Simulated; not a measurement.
The cost of calculations on SiPO

SiPO has 3 atoms, and is taken here as neutral and with spin multiplicity 2. A run at the CCSD(T)/def2-QZVPP level (197 basis functions) finished in 5.5 min, on 4 threads of an Arm Neoverse V2.

Neighbour distances: P–O 1.62 Å, Si–O 1.63 Å. Single points, computed with an electronic-structure code. Settings: unrestricted.

Method     Basis                       Energy (hartree)  Correlation energy (hartree)  Dipole (D)  Wall time  Hardware                                            Notes
PBE        cc-pVDZ (50 functions)      −705.61624        –                             –           10 s       1 thread, Arm Neoverse V1
r²SCAN     cc-pVDZ (50 functions)      −705.90208        –                             1.09        19 s       1 thread, Arm Neoverse V1                           also forces
HF         cc-pVDZ (50 functions)      −704.49629        –                             –           2.0 s      1 thread, Arm Neoverse V1
B3LYP      cc-pVDZ (50 functions)      −706.02768        –                             –           9.0 s      1 thread, Arm Neoverse V1
CAM-B3LYP  cc-pVDZ (50 functions)      −705.97697        –                             –           7.5 s      1 thread, Arm Neoverse V1
r²SCANh    cc-pVDZ (50 functions)      −705.89180        –                             –           15 s       1 thread, Arm Neoverse V1
B2PLYP     cc-pVDZ (50 functions)      −705.67344        –                             –           14 s       1 thread, Arm Neoverse V1                           11 frozen orbitals
MP2        STO-3G (23 functions)       −696.35956        −0.08509                      –           0.69 s     1 thread, Arm Neoverse V1                           no frozen orbitals
RPA@PBE    cc-pVDZ (50 functions)      −705.00541        −0.58954                      –           13 s       1 thread, Arm Neoverse V1                           11 frozen orbitals
CCSD(T)    cc-pVDZ (50 functions)      −704.85442        −0.35814                      –           19 s       1 thread, Arm Neoverse V1                           11 frozen orbitals; also forces
CCSD(T)    def2-TZVPP (115 functions)  −705.00968        −0.45238                      –           18 s       1 × NVIDIA H100 + 2 threads, AMD EPYC 7R13 (Zen 3)  11 frozen orbitals
CCSD(T)    def2-QZVPP (197 functions)  −705.06344        −0.48342                      –           5.5 min    4 threads, Arm Neoverse V2                          11 frozen orbitals
CCSDT(Q)   cc-pVDZ (50 functions)      −704.86069        −0.36439                      –           94 s       1 thread, Arm Neoverse V1                           11 frozen orbitals

No ratio to PBE/cc-pVDZ is drawn for the higher levels, because of different hardware or settings or searches for a lower state. ⟨S²⟩ of the unrestricted determinant reaches 1.77, against 0.75 for a pure spin state. CCSDT(Q)/cc-pVDZ lies 6.27 millihartree below CCSD(T)/cc-pVDZ. The T1 diagnostic reaches 0.064, so coupled cluster is less dependable here than usual.

The CCSD(T)/def2-QZVPP run was launched with:
    dft run in.yaml --threads 4 --pin off --events-out ev --progress --plain --max-ram 9574MiB

Times are wall-clock times, each measured once on a host shared with other jobs, which makes it rough. Other jobs may have used the GPU too. The times of the program are those of a development build of December 2026. Unless noted, its times include a search for a lower state from other starts. Results belong to these settings; their convergence is not shown here.
